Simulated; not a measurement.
Timings for SiAsH: PBE, CCSDT(Q) and more

SiAsH has 3 atoms, and is taken here as neutral and with spin multiplicity 1. A run at the CCSDT(Q)/cc-pVTZ level (91 basis functions) needed 97 s, on 1 thread of an Arm Neoverse N1.

Neighbour distances: Si–As 2.15 Å, As–H 1.62 Å. Single points, computed with an electronic-structure code.

Method                Basis                       Energy (hartree)  Correlation energy (hartree)  Dipole (D)  Wall time  Hardware                                            Notes
PBE                   cc-pVTZ (91 functions)      −2525.49257       –                             –           3.8 s      1 thread, Arm Neoverse N1                           unrestricted
B97M-V                cc-pVTZ (91 functions)      −2525.48532       –                             –           19 s       1 thread, Arm Neoverse N1                           unrestricted
r²SCAN                cc-pVTZ (91 functions)      −2525.93465       –                             0.45        16 s       1 thread, Arm Neoverse N1                           unrestricted; also forces
HF                    cc-pVTZ (91 functions)      −2523.71634       –                             –           13 s       1 thread, Arm Neoverse N1                           unrestricted
B3LYP                 cc-pVTZ (91 functions)      −2526.03559       –                             –           5.5 s      1 thread, Arm Neoverse N1                           unrestricted
HSE06                 cc-pVDZ (50 functions)      −2525.49326       –                             –           2.0 s      1 thread, AMD EPYC 7R13 (Zen 3)                     unrestricted
PBE0                  cc-pVTZ (91 functions)      −2525.57879       –                             0.53        7.0 s      1 thread, Arm Neoverse N1                           unrestricted; also forces
PBE-QIDH              cc-pVTZ (91 functions)      −2525.11779       –                             –           15 s       1 thread, Arm Neoverse N1                           19 frozen orbitals; unrestricted
MP2                   def2-SVPD (70 functions)    −2523.66640       −0.37402                      –           0.96 s     1 thread, Arm Neoverse N1                           no frozen orbitals; density fitting
RPA@PBE               cc-pVTZ (91 functions)      −2524.10891       −0.42178                      –           5.0 s      1 thread, Arm Neoverse N1                           19 frozen orbitals; unrestricted
FIC-NEVPT4(SD)(10,7)  STO-3G (28 functions)       −2495.47246       –                             –           2.0 s      1 thread, Arm Neoverse N1
CCSD(T)               cc-pVTZ (91 functions)      −2523.99028       −0.27416                      –           12 s       1 thread, Arm Neoverse N1                           19 frozen orbitals; also forces
CCSD(T)               def2-QZVPP (189 functions)  −2524.01225       −0.28959                      –           21 s       1 thread, Arm Neoverse V1                           19 frozen orbitals
CCSDT(Q)              cc-pVTZ (91 functions)      −2523.99264       −0.27652                      –           97 s       1 thread, Arm Neoverse N1                           19 frozen orbitals
CCSDTQ                cc-pVDZ (50 functions)      −2523.86085       −0.22861                      –           22 s       1 × NVIDIA H100 + 2 threads, AMD EPYC 7R13 (Zen 3)  19 frozen orbitals

No ratio to PBE/cc-pVTZ is drawn for the higher levels, because of different hardware or settings or searches for a lower state. CCSDT(Q)/cc-pVTZ lies 2.36 millihartree below CCSD(T)/cc-pVTZ.

Another geometry was used too. Neighbour distances: Si–As 2.14 Å, As–H 1.59 Å. The geometry need not be a minimum. Single points, computed with an electronic-structure code. Each one ran with 1 thread of an Arm Neoverse N1.

Method   Basis                   Energy (hartree)  Wall time  Notes
PBE      cc-pVTZ (91 functions)  −2525.49207       3.8 s      unrestricted
full CI  STO-3G (28 functions)   −2495.47385       1.2 s      19 frozen orbitals; also forces

No cost ratio is given, since the runs differ in settings.

The CCSDT(Q)/cc-pVTZ run was launched with:
    dft run in.yaml --threads 1 --pin off --events-out ev --progress --plain --max-ram 2393MiB

Each time is the wall time of a single run on a host shared with other jobs, which makes it rough. Other jobs may have used the GPU too. The times of the program are those of a development build of December 2026. Unless noted, its times include a search for a lower state from other starts. Results belong to these settings; their convergence is not shown here.
